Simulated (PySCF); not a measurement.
# How long does PBE0 take for BeH2Cl2?

BeH2Cl2 has 5 atoms, and is taken here with a charge of +2 and with spin multiplicity 1. An NMR calculation at the PBE0/pcSseg-2 level (135 basis functions) needed 6.2 s in PySCF, on 1 thread of an Arm Neoverse V1.

Neighbour distances: Be–Cl 1.98 Å, Cl–H 1.33 Å. TDDFT calculation with polarisability, computed with PySCF 2.14.0 (with in-house routines). Settings: def2-SVPD (82 functions); density fitting. CAM-B3LYP (6 singlets and 2 triplets) took 3.0 s on 1 thread of an Arm Neoverse V1. Result: lowest singlet excitation 7.22 eV, HOMO–LUMO gap 11.13 eV.

The geometry is the same as above. NMR calculation with field gradients, computed with PySCF 2.14.0 (with in-house routines). Settings: pcSseg-2 (135 functions); density fitting. PBE0 took 6.2 s on 1 thread of an Arm Neoverse V1. Result: mean H shielding 23.69 ppm, HOMO–LUMO gap 8.84 eV.

Each time is the wall time of a single run on a shared host, where other jobs can slow it. The results hold for the settings shown, and need not be converged.
